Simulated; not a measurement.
# The cost of calculations on CH9NSiSn

CH9NSiSn has 13 atoms, and is taken here with a charge of +1 and with spin multiplicity 2. A run at the B2GP-PLYP/ANO-RCC-VTZP level (288 basis functions) finished in 59 s, on 4 threads of an Arm Neoverse V2. Every run below took under a minute.

Neighbour distances include: Sn–C 2.17 Å, Si–C 1.88 Å, C–N 1.50 Å, Sn–H 1.68 to 1.73 Å. The geometry need not be a minimum. Single point with forces, run with an electronic-structure code. Settings: def2-TZVPP (280 functions); unrestricted; core potential. ωB97X took 24 s on 4 threads of an Arm Neoverse V2. Result: energy −601.75158 hartree.

Another geometry was used too. Neighbour distances include: Sn–C 2.43 Å, Si–C 2.10 Å, C–N 1.65 Å, Sn–H 1.91 to 1.92 Å. The geometry need not be a minimum. Single point, run with an electronic-structure code. Settings: ANO-RCC-VTZP (288 functions); unrestricted. B2GP-PLYP (25 frozen orbitals) took 59 s on 4 threads of an Arm Neoverse V2. Result: energy −6563.42216 hartree.

The B2GP-PLYP/ANO-RCC-VTZP run was launched with `dft run in.yaml --threads 4 --pin off --events-out ev --progress --plain --max-ram 10444MiB`.

Each time is the wall time of a single run on a shared host, where other jobs can slow it. The times of the program are those of a development build of December 2026. Unless noted, its times include a search for a lower state from other starts. The results hold for the settings shown, and need not be converged.
